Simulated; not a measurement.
# SiH2OI at 6 levels of theory: results, times and hardware

SiH2OI has 5 atoms, and is taken here with a charge of −1 and with spin multiplicity 1. A run at the CCSD(T)/def2-TZVPPD level (181 basis functions) finished in 4.7 min, on 2 threads of an Arm Neoverse V1.

Neighbour distances: Si–I 2.59 Å, O–H 0.96 to 0.99 Å. No bond of normal length joins H2O and SiI, which come within 2.55 Å. Single points, run with an electronic-structure code. Settings: def2-TZVPPD (181 functions); core potential. Each run used 2 threads of an Arm Neoverse V1.

| Method | Energy (hartree) | Correlation energy (hartree) | HOMO–LUMO gap (eV) | Wall time | Notes |
| --- | --- | --- | --- | --- | --- |
| PBE-D4 | −663.44829 | – | – | 4.2 s |  |
| r²SCAN-D4 | −663.72623 | – | – | 8.5 s |  |
| B3LYP-D4 | −663.80824 | – | – | 7.5 s |  |
| PBE0-D4 | −663.49400 | – | 1.32 | 7.5 s |  |
| ωB97M-V | −663.61871 | – | – | 36 s |  |
| CCSD(T) | −662.54067 | −0.89044 | – | 4.7 min | 10 frozen orbitals |

With matching settings and hardware, r²SCAN-D4 took about 2.0 times as long as PBE-D4, ωB97M-V about 8.7 times and CCSD(T) about 68 times. The highest filled level lies above zero in at least one run, where the extra charge is then held only by the finite basis.

The CCSD(T) run was launched with `dft run in.yaml --threads 2 --pin off --events-out ev --progress --plain --max-ram 4352MiB`.

Times are wall-clock times, each measured once on a host shared with other jobs, which makes it rough. The program was a development build of December 2026, and later builds may differ in speed. Unless noted, its times include a search for a lower state from other starts. Results belong to these settings; their convergence is not shown here.
